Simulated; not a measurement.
# The cost of calculations on C5H6ClNSi

C5H6ClNSi (SMILES N#CC=CC=C([SiH3])Cl) has 14 atoms, and is taken here as neutral and with spin multiplicity 1. A run at the r²SCAN-D4/def2-SVP level (150 basis functions) needed 2.1 s, on 4 threads of an Arm Neoverse V1. Every run below took under ten seconds.

Neighbour distances include: C–Cl 1.73 Å, Si–C 1.90 Å, C–N 1.15 Å, C–C 1.34 to 1.43 Å. Single points, run with an electronic-structure code. Each run used 4 threads of an Arm Neoverse V1.
- r²SCAN-D4 (def2-SVP, 150 functions; no search from other starts): 2.1 s; energy −997.90275 hartree
- HF (STO-3G, 54 functions): 0.22 s; energy −984.35570 hartree

No ratio is drawn from the two times, since the runs differ in settings.

The r²SCAN-D4/def2-SVP run was launched with `dft run input.yaml --threads 4 --pin off --max-ram 7830MiB --events-out events.jsonl --progress --plain --runs-dir runs`.

Each time is the wall time of a single run on a host shared with other jobs, which makes it rough. The program was a development build of December 2026, and later builds may differ in speed. Unless noted, its times include a search for a lower state from other starts. Results belong to these settings; their convergence is not shown here.
